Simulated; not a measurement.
# What HF and PBE0 cost for AlSiH3Cl2F

AlSiH3Cl2F has 8 atoms, and is taken here as neutral and with spin multiplicity 2. A geometry optimisation at the PBE0/6-31G* level (97 basis functions) took 8.8 s, on 4 threads of an Arm Neoverse V2. Every run below took under a minute.

Neighbour distances at the start: Al–Cl 2.13 Å, Si–F 1.61 Å, Si–H 1.48 Å. No bond of normal length joins AlCl2 and SiH3F, which come within 2.90 Å. Geometry optimisation, computed with an electronic-structure code. Settings: 6-31G* (97 functions); unrestricted. PBE0 took 8.8 s on 4 threads of an Arm Neoverse V2. Result: energy −1553.40116 hartree, dipole 3.86 D.

Neighbour distances at the start: Al–Cl 2.13 Å, Si–F 1.61 Å, Si–H 1.47 Å. No bond of normal length joins AlCl2 and SiH3F, which come within 2.90 Å. Geometry optimisation, run with an electronic-structure code. Settings: def2-SVP (101 functions); unrestricted. HF took 14 s on 2 threads of an Intel Xeon 6975P-C (Granite Rapids). Result: energy −1550.66293 hartree, dipole 4.21 D.

The PBE0/6-31G* run was launched with `dft run input.yaml --threads 4 --pin off --max-ram 5120MiB --backend cpu --events-out ev --progress --plain --runs-dir out`.

Each time is the wall time of a single run on a host shared with other jobs, which makes it rough. The times of the program are those of a development build of December 2026. Unless noted, its times include a search for a lower state from other starts. Results belong to these settings; their convergence is not shown here.
